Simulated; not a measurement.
# C3H6OS at 8 levels of theory: results, times and hardware

C3H6OS (SMILES C=C(O)SC) has 11 atoms, and is taken here as neutral and with spin multiplicity 1. A run at the CCSD(T)/def2-TZVPP level (250 basis functions) finished in 1.8 min, on 4 threads of an Arm Neoverse V2.

Neighbour distances include: C–S 1.76 to 1.81 Å, C–O 1.36 Å, C–C 1.33 Å, O–H 0.96 Å. Single points, run with an electronic-structure code. Hardware for each run: 4 threads of an Arm Neoverse V2.

| Method | Basis | Energy (hartree) | Correlation energy (hartree) | HOMO–LUMO gap (eV) | Dipole (D) | Wall time | Notes |
| --- | --- | --- | --- | --- | --- | --- | --- |
| PBE-D4 | def2-TZVPP (250 functions) | −591.01136 | – | 4.51 | 1.63 | 1.9 s | also forces |
| r²SCAN-D4 | def2-TZVPP (250 functions) | −591.27646 | – | 4.94 | 1.68 | 3.4 s | also forces |
| PBE0-D4 | def2-TZVPP (250 functions) | −591.05444 | – | 6.65 | – | 2.1 s |  |
| ωB97M-V | def2-TZVPP (250 functions) | −591.30619 | – | 10.84 | 1.62 | 8.0 s | also forces |
| ωB97X-V | def2-TZVPP (250 functions) | −591.28880 | – | 11.13 | – | 6.0 s |  |
| B2PLYP | def2-TZVPP (250 functions) | −591.12411 | – | – | – | 4.2 s | 9 frozen orbitals |
| MP2 | def2-QZVPP (478 functions) | −590.55251 | −0.98290 | – | – | 16 s | 9 frozen orbitals |
| CCSD(T) | def2-TZVPP (250 functions) | −590.54783 | −0.99848 | – | – | 1.8 min | 9 frozen orbitals |

At the same numerical settings on the same kind of machine, r²SCAN-D4/def2-TZVPP took about 1.8 times as long as PBE-D4/def2-TZVPP, and ωB97M-V/def2-TZVPP about 4.2 times. No ratio to PBE-D4/def2-TZVPP is drawn for the other higher levels, since the runs differ in settings.

The CCSD(T)/def2-TZVPP run was launched with `dft run in.yaml --threads 4 --pin off --events-out ev --progress --plain --max-ram 10444MiB`.

Each time is the wall time of a single run on a shared host, where other jobs can slow it. The times of the program are those of a development build of December 2026. Unless noted, its times include a search for a lower state from other starts. Results belong to these settings; their convergence is not shown here.
